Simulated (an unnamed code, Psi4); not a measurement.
# What PBE and CCSD(T) cost for CH3NaS

CH3NaS has 6 atoms, and is taken here with a charge of +1 and with spin multiplicity 2. A run at the CCSD(T)/def2-SVPD level (89 basis functions) took 1.9 min in the unnamed code, on 1 thread of an Arm Neoverse N1.

Neighbour distances: Na–S 2.48 Å, C–S 1.82 Å, C–H 1.09 Å. Single points, computed with the unnamed code. Settings: def2-SVPD (89 functions); unrestricted. Hardware for each run: 1 thread of an Arm Neoverse N1.

| Method | Energy (hartree) | Correlation energy (hartree) | Wall time | Notes |
| --- | --- | --- | --- | --- |
| BLYP | −599.92965 | – | 22 s |  |
| PBE | −599.60959 | – | 21 s |  |
| r²SCAN | −599.87711 | – | 56 s |  |
| HF | −598.60489 | – | 8.1 s |  |
| HSE06 | −599.65386 | – | 38 s |  |
| PBE0 | −599.66876 | – | 34 s |  |
| ωB97M-V | −599.89307 | – | 4.9 min |  |
| B2PLYP | −599.65719 | – | 29 s | 7 frozen orbitals |
| MP2 | −598.87336 | −0.26847 | 8.4 s | 7 frozen orbitals |
| RPA@PBE | −599.06294 | −0.48053 | 38 s | 7 frozen orbitals |
| CCSD(T) | −598.91705 | −0.31216 | 1.9 min | 7 frozen orbitals |

No ratio to PBE is drawn for the higher levels, because of different settings or searches for a lower state. MP2 gives 86 % of the correlation energy of CCSD(T).

The geometry is the same as above. Single points, run with Psi4 1.11. Settings: def2-SVPD (89 functions); unrestricted. Each one ran with 1 thread of an Intel Xeon Platinum 8259CL (Cascade Lake).

| Method | Energy (hartree) | Correlation energy (hartree) | Notes |
| --- | --- | --- | --- |
| BLYP | −599.92964 | – | also forces |
| TPSS | −600.00628 | – | also forces |
| HF | −598.60489 | – | also forces |
| MP2 | −598.87336 | −0.26847 | 7 frozen orbitals |
| CCSD | −598.90789 | −0.30300 | 7 frozen orbitals |

MP2 gives 89 % of the correlation energy of CCSD.

The CCSD(T) run was launched with `dft run job.yaml --threads 1 --pin off --max-ram 2610MiB --events-out events.jsonl --progress --plain --runs-dir runs`.

Each time is the wall time of a single run on a shared host, where other jobs can slow it. The times of the unnamed code are those of a development build of December 2026. Unless noted, its times include a search for a lower state from other starts. Results belong to these settings; their convergence is not shown here.
